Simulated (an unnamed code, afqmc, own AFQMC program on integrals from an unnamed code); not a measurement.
# Al2H at 17 levels of theory: results, times and hardware

Al2H has 3 atoms, and is taken here as neutral and with spin multiplicity 4, which need not be its ground state. A run at the CCSDT(Q)/cc-pVTZ level (82 basis functions) needed 2.3 min in the unnamed code, on 1 thread of an AMD EPYC.

Neighbour distances: Al–Al 2.68 Å, Al–H 1.62 Å. Single points, computed with the unnamed code.

| Method | Basis | Energy (hartree) | Correlation energy (hartree) | Wall time | Hardware | Notes |
| --- | --- | --- | --- | --- | --- | --- |
| PBE | cc-pVTZ (82 functions) | −485.08697 | – | 2.3 s | 1 thread, AMD EPYC | unrestricted |
| B97M-V | cc-pVTZ (82 functions) | −485.24349 | – | 7.5 s | 1 thread, AMD EPYC | unrestricted |
| r²SCAN | cc-pVTZ (82 functions) | −485.30585 | – | 6.0 s | 1 thread, AMD EPYC | unrestricted |
| HF | cc-pVTZ (82 functions) | −484.33873 | – | 5.5 s | 1 thread, AMD EPYC | unrestricted |
| B3LYP | cc-pVTZ (82 functions) | −485.39328 | – | 3.1 s | 1 thread, AMD EPYC | unrestricted |
| PBE0 | cc-pVTZ (82 functions) | −485.12898 | – | 3.0 s | 1 thread, AMD EPYC | unrestricted |
| ωB97M-V | cc-pVTZ (82 functions) | −485.30655 | – | 10 s | 1 thread, AMD EPYC | unrestricted |
| B2PLYP | cc-pVTZ (82 functions) | −485.11408 | – | 8.0 s | 1 thread, AMD EPYC | 10 frozen orbitals; unrestricted |
| MP2 | def2-mTZVP (47 functions) | −484.38858 | −0.06968 | 7.0 s | 1 thread, AMD EPYC | 10 frozen orbitals; unrestricted |
| RPA@PBE | cc-pVTZ (82 functions) | −484.57735 | −0.26074 | 2.8 s | 1 thread, AMD EPYC | 10 frozen orbitals; unrestricted |
| SC-NEVPT2(7,5) | STO-3G (19 functions) | −478.31388 | – | 0.60 s | 1 thread, Intel Xeon Platinum 8375C (Ice Lake) | frozen core; restricted open-shell |
| CCSD(T) | cc-pVTZ (82 functions) | −484.47872 | −0.13998 | 13 s | 1 thread, AMD EPYC | 10 frozen orbitals; unrestricted |
| CCSD(T) | def2-QZVPPD (185 functions) | −484.48852 | −0.14506 | 12 s | 1 × NVIDIA H100 + 1 thread, AMD EPYC 7R13 (Zen 3) | 10 frozen orbitals; unrestricted |
| CCSDT | 6-31G (28 functions) | −484.36120 | −0.08895 | 28 s | 1 thread, AMD EPYC | no frozen orbitals; restricted open-shell |
| CCSDT(Q) | cc-pVTZ (82 functions) | −484.48138 | −0.14264 | 2.3 min | 1 thread, AMD EPYC | 10 frozen orbitals; unrestricted |
| CCSDTQ | cc-pVDZ (41 functions) | −484.45003 | −0.12550 | 16 s | 1 × NVIDIA H100 + 2 threads, AMD EPYC 7R13 (Zen 3) | 10 frozen orbitals; unrestricted |
| full CI | cc-pVDZ (41 functions) | −484.45006 | – | 34 s | 1 × NVIDIA H100 + 2 threads, AMD EPYC 7R13 (Zen 3) | 10 frozen orbitals; restricted open-shell |

No ratio to PBE/cc-pVTZ is drawn for the higher levels, because of different hardware or settings or searches for a lower state. CCSDT(Q)/cc-pVTZ lies 2.66 millihartree below CCSD(T)/cc-pVTZ. A busy host probably lengthened the run of CCSDTQ/cc-pVDZ.

The geometry is the same as above. Single points, computed with afqmc (an in-house AFQMC program). Settings: unrestricted; 7 correlated electrons; integrals made beforehand.

| Method | Basis | Energy (hartree) | Hardware | Notes |
| --- | --- | --- | --- | --- |
| AFQMC/CISD | 6-31G (28 functions) | −484.35436 | 1 thread, Arm Neoverse V1 | phaseless, with the CISD trial state; statistical error 0.17 millihartree |
| AFQMC/CISD | aug-cc-pVDZ (63 functions) | −484.45359 | 1 × NVIDIA H100 + 2 threads, AMD EPYC 7R13 (Zen 3) | phaseless, with the CISD trial state; statistical error 0.15 millihartree |

The CCSDT(Q)/cc-pVTZ run was launched with `dft run in.yaml --threads 1 --pin off --events-out ev --progress --plain --max-ram 2393MiB`.

Each time is the wall time of a single run on a host shared with other jobs, which makes it rough. Other jobs may have used the GPU too. The unnamed code was a development build of December 2026, and later builds may differ in speed. Unless noted, its times include a search for a lower state from other starts. Results belong to these settings; their convergence is not shown here.
